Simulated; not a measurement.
The cost of calculations on Cs4

Cs4 has 4 atoms, and is taken here with a charge of −1 and with spin multiplicity 2. A run at the CCSD(T)/def2-TZVPD level (128 basis functions) finished in 2.1 min, on 4 threads of an Arm Neoverse V1, building on an earlier run. Every run below took under five minutes.

Neighbour distances: Cs–Cs 5.27 to 5.51 Å. Single points, computed with an electronic-structure code. Settings: def2-TZVPD (128 functions); unrestricted; no search from other starts; core potential; started from an earlier run. Each run used 4 threads of an Arm Neoverse V1.

Method   Energy (hartree)  Correlation energy (hartree)  Wall time  Notes
BLYP     −80.49174         –                             6.5 s
PBE      −80.66172         –                             14 s       also forces
r²SCAN   −80.65715         –                             14 s
B3LYP    −80.65978         –                             8.0 s
LC-ωPBE  −80.69755         –                             16 s
ωB97M-V  −80.33602         –                             36 s
RPA@PBE  −80.15666         −0.74297                      7.5 s      no frozen orbitals
CCSD(T)  −79.93611         −0.48920                      2.1 min    no frozen orbitals

No ratio to PBE is drawn for the higher levels, since the runs differ in settings. The highest filled level lies above zero in at least one run, where the extra charge is then held only by the finite basis. ⟨S²⟩ of the unrestricted determinant reaches 2.08, against 0.75 for a pure spin state. The T1 diagnostic reaches 0.066, so coupled cluster is less dependable here than usual.

The CCSD(T) run was launched with:
    dft run in.yaml --threads 4 --pin off --events-out ev --progress --plain --max-ram 3916MiB

Each time is the wall time of a single run on a host shared with other jobs, which makes it rough. The times of the program are those of a development build of December 2026. Results belong to these settings; their convergence is not shown here.
